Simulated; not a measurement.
What PBE and CCSDT(Q) cost for AsF

AsF has 2 atoms, and is taken here with a charge of −1 and with spin multiplicity 4, which need not be its ground state. A run at the CCSDT(Q)/aug-cc-pVDZ level (59 basis functions) took 58 s, on 1 thread of an Arm Neoverse V2. Every run below took under a minute.

No bond of normal length joins F and As, which come within 2.23 Å. Single points, run with an electronic-structure code. Settings: aug-cc-pVDZ (59 functions). Each one ran with 1 thread of an Arm Neoverse V2.

Method    Energy (hartree)  Correlation energy (hartree)  Wall time  Notes
PBE       −2335.26279       –                             1.1 s      unrestricted
r²SCAN    −2335.63373       –                             3.0 s      unrestricted
HF        −2333.61234       –                             0.87 s     unrestricted
B3LYP     −2335.72910       –                             1.8 s      unrestricted
PBE0      −2335.31849       –                             1.8 s      unrestricted
ωB97M-V   −2335.53845       –                             7.0 s      unrestricted
B2PLYP    −2335.20360       –                             4.2 s      15 frozen orbitals; unrestricted
MP2       −2333.91433       −0.30420                      1.1 s      15 frozen orbitals; restricted open-shell
RPA@PBE   −2334.05300       −0.47822                      4.4 s      15 frozen orbitals; unrestricted
CCSD(T)   −2333.93521       −0.32287                      4.3 s      15 frozen orbitals; unrestricted
CCSDT(Q)  −2333.93682       −0.32448                      58 s       15 frozen orbitals; unrestricted

No ratio to PBE is drawn for the higher levels, because of different settings or searches for a lower state. The highest filled level lies above zero in at least one run, where the extra charge is then held only by the finite basis. CCSDT(Q) lies 1.61 millihartree below CCSD(T).

The CCSDT(Q) run was launched with:
    dft run in.yaml --threads 1 --pin off --events-out ev --progress --plain --max-ram 2393MiB

Each time is the wall time of a single run on a host shared with other jobs, which makes it rough. The program was a development build of December 2026, and later builds may differ in speed. Unless noted, its times include a search for a lower state from other starts. Results belong to these settings; their convergence is not shown here.
